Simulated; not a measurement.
# Timings for C6H7GeN: r²SCAN, CCSD(T) and more

C6H7GeN (SMILES C#Cc1cc[n]([GeH3])c1) has 15 atoms, and is taken here as neutral and with spin multiplicity 1. A run at the CCSD(T)/def2-SVP level (165 basis functions) finished in 3.3 min, on 2 threads of an Intel Xeon at 2.5 GHz (Skylake/Cascade Lake). Every run below took under five minutes.

Neighbour distances include: Ge–N 1.88 Å, C–N 1.38 to 1.39 Å, C–C 1.21 to 1.44 Å, Ge–H 1.54 Å. Single points, computed with an electronic-structure code. Hardware for each run: 2 threads of an Intel Xeon at 2.5 GHz (Skylake/Cascade Lake).

| Method | Basis | Energy (hartree) | Correlation energy (hartree) | Wall time | Notes |
| --- | --- | --- | --- | --- | --- |
| MP2 | def2-TZVPP (363 functions) | −2362.52321 | −1.39697 | 75 s | 16 frozen orbitals |
| CCSD(T) | def2-SVP (165 functions) | −2361.80737 | −1.25934 | 3.3 min | 16 frozen orbitals |

No cost ratio is given, since the runs differ in settings.

Another geometry was used too. Neighbour distances include: Ge–N 1.84 Å, C–N 1.37 Å, C–C 1.20 to 1.42 Å, Ge–H 1.49 to 1.50 Å. Single point, computed with an electronic-structure code. Settings: def2-SVP (165 functions); no search from other starts. r²SCAN-D4 took 7.5 s on 2 threads of an Intel Xeon at 2.5 GHz (Skylake/Cascade Lake). Result: energy −2363.88009 hartree, HOMO–LUMO gap 4.72 eV.

The CCSD(T)/def2-SVP run was launched with `dft run input.yaml --threads 2 --pin off --max-ram 5220MiB --events-out events.jsonl --progress --plain --runs-dir runs`.

Times are wall-clock times, each measured once on a shared host, where other jobs can slow it. The times of the program are those of a development build of December 2026. Unless noted, its times include a search for a lower state from other starts. Results belong to these settings; their convergence is not shown here.
